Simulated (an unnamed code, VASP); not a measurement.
Timings for Al2O3: PBE, G₀W₀@PBE and more

The system is a crystal of composition Al2O3. A run at the G₀W₀@PBE level (5 atoms, 6×6×6 k mesh) needed 41 s in the unnamed code, on one NVIDIA H100 GPU and 2 threads of an AMD EPYC 7R13 (Zen 3).

Cell: 5 atoms, space group R3m, edges of 6.021 Å, angles of 28.9°, 9.00 Å³ per atom. Single points, computed with the unnamed code. Settings: no spin polarisation.

Method       Basis        k mesh         Gap (eV)  Pressure (GPa)  Largest force (eV/Å)  Wall time  Hardware                                                Notes
PBE          PAW, 420 eV  6×6×6          4.30      7.7             0.078                 4.6 s      1 thread, Intel Xeon at 2.5 GHz (Skylake/Cascade Lake)  also forces and stress
r²SCAN       PAW, 500 eV  6×6×6 shifted  5.24      0.7             0.023                 5.2 s      1 thread, Intel Xeon Platinum 8488C (Sapphire Rapids)   also forces and stress
B3LYP        PAW, 420 eV  6×6×6          6.58      3.8             0.031                 92 s       2 threads, AMD EPYC (Zen 3)                             also forces, stress and fields on a grid
HSE06        PAW, 420 eV  8×8×8          6.06      −0.1            0.030                 2.0 min    1 × NVIDIA H100 + 2 threads, AMD EPYC 7R13 (Zen 3)      also forces, stress and bands on a path
PBE0         PAW, 420 eV  8×8×8          6.80      −0.2            0.028                 2.1 min    1 × NVIDIA H100 + 2 threads, AMD EPYC 7R13 (Zen 3)      also forces, stress and bands on a path
G₀W₀@HSE06   PAW, 420 eV  6×6×6          7.27      –               –                     91 s       1 × NVIDIA H100 + 2 threads, AMD EPYC 7R13 (Zen 3)      102 empty bands; screening to 100 eV; contour deformation
G₀W₀@PBE     PAW, 420 eV  6×6×6          6.74      –               –                     41 s       1 × NVIDIA H100 + 2 threads, AMD EPYC 7R13 (Zen 3)      226 empty bands; screening to 170 eV; contour deformation
G₀W₀@PBEsol  PAW, 420 eV  6×6×6          6.75      –               –                     26 s       1 × NVIDIA H100 + 2 threads, AMD EPYC 7R13 (Zen 3)      226 empty bands; screening to 170 eV; contour deformation

No ratio to PBE is drawn for the higher levels, since the runs differ in hardware and settings. The gap is 2.28 eV wider with B3LYP than with PBE. The 7.27 eV of G₀W₀@HSE06 is a quasiparticle gap; its starting point has 6.06 eV.

The starting cell is the same as above. Relaxations of cell and atoms, computed with VASP 6.6.1. Settings: plane waves to 600 eV with PAW (Al, O); no spin polarisation.

Method  k mesh    Relaxed volume (Å³/atom)  Gap (eV)  Hardware
PBEsol  12×12×12  9.09                      4.08      1 MPI rank, Intel Xeon 6975P-C (Granite Rapids)
r²SCAN  8×8×8     9.00                      5.10      2 MPI ranks, Intel Xeon 6975P-C (Granite Rapids)

The r²SCAN (VASP) run was launched with:
    mpirun -np 2 vasp_std > vasp.out

Times are wall-clock times, each measured once on a shared host, where other jobs can slow it. Other jobs may have used the GPU too. The times of the unnamed code are those of a development build of December 2026. Gaps are read on the k mesh, which can miss the band edges. The results hold for the settings shown, and need not be converged.
